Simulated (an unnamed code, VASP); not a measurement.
# Mg3Zn5S8 at 2 levels of theory: results, times and hardware

The system is a periodic cell of composition Mg3Zn5S8. A run at the r²SCAN level (64 atoms, 1×1×1 shifted k mesh) needed 6.1 s in the unnamed code, on one NVIDIA GB300 GPU and 8 threads of an Arm Neoverse V2.

Cell: 64 atoms, space group P1, edges of 10.932 Å, angles of 90°, 20.42 Å³ per atom. Single point with forces, populations and analysis of states, computed with the unnamed code. Settings: plane waves to 500 eV with PAW; a 1×1×1 shifted k mesh; no spin polarisation; symmetry off. r²SCAN took 6.1 s on one NVIDIA GB300 GPU and 8 threads of an Arm Neoverse V2. Result: gap 4.00 eV, largest force 0.128 eV/Å.

The cell is the same as above. Single point with forces and stress, computed with VASP 6.6.1. Settings: plane waves to 500 eV with PAW (Mg, S, Zn); a 1×1×1 shifted k mesh; no spin polarisation; symmetry off. PBEsol result: gap 3.32 eV, pressure 0.1 GPa, largest force 0.033 eV/Å.

The r²SCAN run was launched with `dft run in.yaml --threads 8 --pin off --max-ram 118750MiB --runs-dir r --events-out ev --progress --plain --backend cuda --devices 0,`.

Times are wall-clock times, each measured once on a shared host, where other jobs can slow it. Other jobs may have used the GPU too. The unnamed code was a development build of December 2026, and later builds may differ in speed. Gaps are read on the k mesh, which can miss the band edges. The results hold for the settings shown, and need not be converged.
